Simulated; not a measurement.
# The cost of calculations on GaAlH2Cl2

GaAlH2Cl2 has 6 atoms, and is taken here as neutral and with spin multiplicity 1. A run at the CCSD(T)/def2-SVP level (96 basis functions) finished in 14 s, on 1 thread of an Arm Neoverse N1. Every run below took under a minute.

Neighbour distances: Ga–Cl 2.55 Å, Al–Cl 2.29 Å, Al–H 1.58 Å. Single points, run with an electronic-structure code. Hardware for each run: 1 thread of an Arm Neoverse N1.

| Method | Basis | Energy (hartree) | Correlation energy (hartree) | HOMO–LUMO gap (eV) | Dipole (D) | Wall time | Notes |
| --- | --- | --- | --- | --- | --- | --- | --- |
| PBE0 | def2-TZVPD (207 functions) | −3088.40038 | – | 5.76 | 3.28 | 33 s | also forces |
| MP2 | def2-TZVPP (202 functions) | −3086.19269 | −0.67087 | – | – | 17 s | 24 frozen orbitals |
| CCSD(T) | def2-SVP (96 functions) | −3085.45512 | −0.57736 | – | – | 14 s | 24 frozen orbitals |

No ratio to PBE0/def2-TZVPD is drawn for MP2/def2-TZVPP or CCSD(T)/def2-SVP, since the runs differ in settings.

Another geometry was used too. Neighbour distances: Ga–Cl 2.53 Å, Al–Cl 2.16 Å, Al–H 1.55 Å. Single point, run with an electronic-structure code. Settings: def2-SVP (96 functions); no search from other starts. r²SCAN-D4 took 6.3 s on 1 thread of an Arm Neoverse N1. Result: energy −3088.32814 hartree, HOMO–LUMO gap 4.02 eV.

The CCSD(T)/def2-SVP run was launched with `dft run input.yaml --threads 1 --pin off --max-ram 2610MiB --events-out events.jsonl --progress --plain --runs-dir runs`.

Times are wall-clock times, each measured once on a host shared with other jobs, which makes it rough. The times of the program are those of a development build of December 2026. Unless noted, its times include a search for a lower state from other starts. Results belong to these settings; their convergence is not shown here.
